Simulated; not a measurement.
# The cost of calculations on C3H3F2NO

C3H3F2NO (SMILES N#CCOC(F)F) has 10 atoms, and is taken here as neutral and with spin multiplicity 1. A run at the CCSD(T)/def2-SVP level (113 basis functions) took 21 s, on 2 threads of an Intel Xeon at 2.7 GHz. Every run below took under a minute.

Neighbour distances include: C–F 1.33 to 1.36 Å, C–O 1.37 to 1.41 Å, C–N 1.16 Å, C–C 1.47 Å. Single points, run with an electronic-structure code. Each run used 2 threads of an Intel Xeon at 2.7 GHz.

| Method | Basis | Energy (hartree) | Correlation energy (hartree) | Wall time | Notes |
| --- | --- | --- | --- | --- | --- |
| MP2 | def2-TZVPP (259 functions) | −445.09943 | −1.39137 | 9.3 s | 7 frozen orbitals |
| CCSD(T) | def2-SVP (113 functions) | −444.32515 | −1.15502 | 21 s | 7 frozen orbitals |

No ratio is drawn from the two times, since the runs differ in settings.

Another geometry was used too. Neighbour distances include: C–F 1.33 to 1.36 Å, C–O 1.35 to 1.42 Å, C–N 1.14 Å, C–C 1.45 Å. Single point, run with an electronic-structure code. Settings: def2-SVP (113 functions); no search from other starts. r²SCAN-D4 took 1.6 s on 2 threads of an Intel Xeon at 2.7 GHz. Result: energy −445.19058 hartree.

The CCSD(T)/def2-SVP run was launched with `dft run input.yaml --threads 2 --pin off --max-ram 4350MiB --events-out events.jsonl --progress --plain --runs-dir runs`.

Times are wall-clock times, each measured once on a shared host, where other jobs can slow it. The times of the program are those of a development build of December 2026. Unless noted, its times include a search for a lower state from other starts. Results belong to these settings; their convergence is not shown here.
